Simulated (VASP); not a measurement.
Si3C4 at 2 levels of theory: results, times and hardware

The system is a crystal of composition Si3C4. A run at the r²SCAN level (14 atoms, 6×6×6 k mesh) finished in 7.9 min in VASP, with 1 MPI rank on an Intel Xeon. Every run below took under ten minutes.

Cell: 14 atoms, space group I-43d, edges of 5.961 Å, angles of 109.5°, 11.65 Å³ per atom. Single points with forces and stress, run with VASP 6.6.1. Settings: a 6×6×6 k mesh; no spin polarisation.

Method  Basis                Gap (eV)  Pressure (GPa)  Largest force (eV/Å)  Wall time  Hardware                                                 Notes
PBE     PAW (C, Si), 600 eV  none      −0.2            0.002                 2.0 min    1 MPI rank, Intel Xeon Platinum 8481C (Sapphire Rapids)
r²SCAN  PAW (C, Si), 660 eV  none      −3.4            0.026                 7.9 min    1 MPI rank, Intel Xeon                                   also fields on a grid

No ratio is drawn from the two times, since the runs differ in hardware and settings. The time of r²SCAN includes a first step with PBE, which took 2.2 min.

Each step of the r²SCAN run was launched with:
    mpirun -np 1 vasp_std > vasp.out

Times are wall-clock times, each measured once on a shared host, where other jobs can slow it. Results belong to these settings; their convergence is not shown here.
